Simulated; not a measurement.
# C2H8AlClS: results and run times by method

C2H8AlClS (SMILES [CH3][Al-]([CH3])([SH2+])[Cl]) has 13 atoms, and is taken here as neutral and with spin multiplicity 1. A run at the CCSD(T)/def2-TZVPP level (300 basis functions) took 5.0 min, on 4 threads of an Arm Neoverse V1. Every run below took under ten minutes.

Neighbour distances include: Al–Cl 2.15 Å, Al–S 2.57 Å, Al–C 1.95 to 1.96 Å, S–H 1.34 Å. Single points, computed with an electronic-structure code. Hardware for each run: 4 threads of an Arm Neoverse V1.

| Method | Basis | Energy (hartree) | Correlation energy (hartree) | HOMO–LUMO gap (eV) | Dipole (D) | Wall time | Notes |
| --- | --- | --- | --- | --- | --- | --- | --- |
| LDA | def2-TZVPP (300 functions) | −1177.31128 | – | 4.53 | – | 1.9 s |  |
| revPBE-D4 | def2-TZVPP (300 functions) | −1181.80626 | – | 4.49 | – | 3.1 s |  |
| B97M-V | def2-TZVPP (300 functions) | −1181.74334 | – | 5.03 | – | 15 s |  |
| r²SCAN-D4 | def2-TZVPP (300 functions) | −1181.88566 | – | 5.03 | 4.19 | 7.5 s | also forces |
| HSE06-D4 | def2-TZVPP (300 functions) | −1181.49125 | – | 5.99 | – | 6.0 s |  |
| PBE0-D4 | def2-TZVPP (300 functions) | −1181.51861 | – | 6.78 | – | 5.5 s |  |
| ωB97X-V | def2-TZVPP (300 functions) | −1181.82746 | – | 11.36 | – | 12 s |  |
| B2PLYP | def2-TZVPP (300 functions) | −1181.56105 | – | – | – | 8.0 s | 17 frozen orbitals |
| MP2 | def2-QZVPP (564 functions) | −1180.43522 | −0.89152 | – | – | 34 s | 17 frozen orbitals |
| RPA@PBE | def2-TZVPP (300 functions) | −1180.87715 | −1.42493 | – | – | 7.0 s | 17 frozen orbitals |
| CCSD(T) | def2-TZVPP (300 functions) | −1180.44221 | −0.93355 | – | – | 5.0 min | 17 frozen orbitals |

At the same numerical settings on the same kind of machine, B2PLYP/def2-TZVPP took about 4.2 times as long as LDA/def2-TZVPP, RPA@PBE/def2-TZVPP about 3.7 times and CCSD(T)/def2-TZVPP about 160 times. No ratio to LDA/def2-TZVPP is drawn for r²SCAN-D4/def2-TZVPP or MP2/def2-QZVPP, since the runs differ in settings.

The CCSD(T)/def2-TZVPP run was launched with `dft run in.yaml --threads 4 --pin off --events-out ev --progress --plain --max-ram 10444MiB`.

Each time is the wall time of a single run on a host shared with other jobs, which makes it rough. The program was a development build of December 2026, and later builds may differ in speed. Unless noted, its times include a search for a lower state from other starts. Results belong to these settings; their convergence is not shown here.
